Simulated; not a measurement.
# What PBE and r²SCAN cost for ZrB4H16

The system is a periodic cell of composition ZrB4H16. A relaxation of cell and atoms at the r²SCAN level (21 atoms, 4×4×4 k mesh) finished in 30 s, on 1 thread of an Intel Xeon Platinum 8488C (Sapphire Rapids). Every run below took under five minutes.

Starting cell: 21 atoms, space group P-43m, edges of 5.962 Å, angles of 90°, 10.09 Å³ per atom. Relaxations of cell and atoms, computed with an electronic-structure code. Settings: a 4×4×4 k mesh; no spin polarisation.
- PBE (plane waves to 420 eV with PAW): 86 s on 1 thread of an Intel Xeon Platinum 8375C (Ice Lake); relaxed volume 12.18 Å³/atom, gap 5.38 eV
- r²SCAN (plane waves to 500 eV with PAW): 30 s on 1 thread of an Intel Xeon Platinum 8488C (Sapphire Rapids); relaxed volume 10.08 Å³/atom, gap 5.60 eV

No ratio is drawn from the two times, since the runs differ in hardware and settings.

The r²SCAN run was launched with `dft run input.yaml --threads 1 --pin off --max-ram 2560MiB --backend cpu --events-out ev --progress --plain --runs-dir out`.

Each time is the wall time of a single run on a shared host, where other jobs can slow it. The times of the program are those of a development build of December 2026. Gaps are read on the k mesh, which can miss the band edges. Results belong to these settings; their convergence is not shown here.
